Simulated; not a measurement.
# How long does CCSD(T) take for CH8BNSSi?

CH8BNSSi has 13 atoms, and is taken here as neutral and with spin multiplicity 1. A run at the CCSD(T)/def2-TZVPP level (289 basis functions) took 4.0 min, on 4 threads of an Arm Neoverse V2. Every run below took under five minutes.

Neighbour distances include: Si–S 2.34 Å, B–S 2.05 Å, Si–N 1.70 Å, Si–C 1.86 Å. Single points, run with an electronic-structure code. Each one ran with 4 threads of an Arm Neoverse V2.

| Method | Basis | Energy (hartree) | Correlation energy (hartree) | HOMO–LUMO gap (eV) | Dipole (D) | Wall time | Notes |
| --- | --- | --- | --- | --- | --- | --- | --- |
| PBE-D4 | def2-TZVPP (289 functions) | −809.84994 | – | 4.77 | 3.27 | 3.2 s | also forces |
| r²SCAN-D4 | def2-TZVPP (289 functions) | −810.20781 | – | 5.33 | 3.31 | 6.5 s | also forces |
| B3LYP-D4 | def2-TZVPP (289 functions) | −810.39639 | – | 6.26 | 3.29 | 7.0 s | also forces |
| PBE0-D4 | def2-TZVPP (289 functions) | −809.92971 | – | 6.71 | – | 4.1 s |  |
| ωB97X-V | def2-TZVPP (289 functions) | −810.18950 | – | 10.85 | – | 11 s |  |
| B2PLYP | def2-TZVPP (289 functions) | −809.96698 | – | – | – | 7.5 s | 13 frozen orbitals |
| MP2 | def2-QZVPP (551 functions) | −809.13131 | −0.87261 | – | – | 32 s | 13 frozen orbitals |
| CCSD(T) | def2-TZVPP (289 functions) | −809.14193 | −0.90925 | – | – | 4.0 min | 13 frozen orbitals |

At the same numerical settings on the same kind of machine, r²SCAN-D4/def2-TZVPP took about 2.0 times as long as PBE-D4/def2-TZVPP, and B3LYP-D4/def2-TZVPP about 2.2 times. No ratio to PBE-D4/def2-TZVPP is drawn for the other higher levels, since the runs differ in settings.

The CCSD(T)/def2-TZVPP run was launched with `dft run in.yaml --threads 4 --pin off --events-out ev --progress --plain --max-ram 10444MiB`.

Times are wall-clock times, each measured once on a host shared with other jobs, which makes it rough. The times of the program are those of a development build of December 2026. Unless noted, its times include a search for a lower state from other starts. Results belong to these settings; their convergence is not shown here.
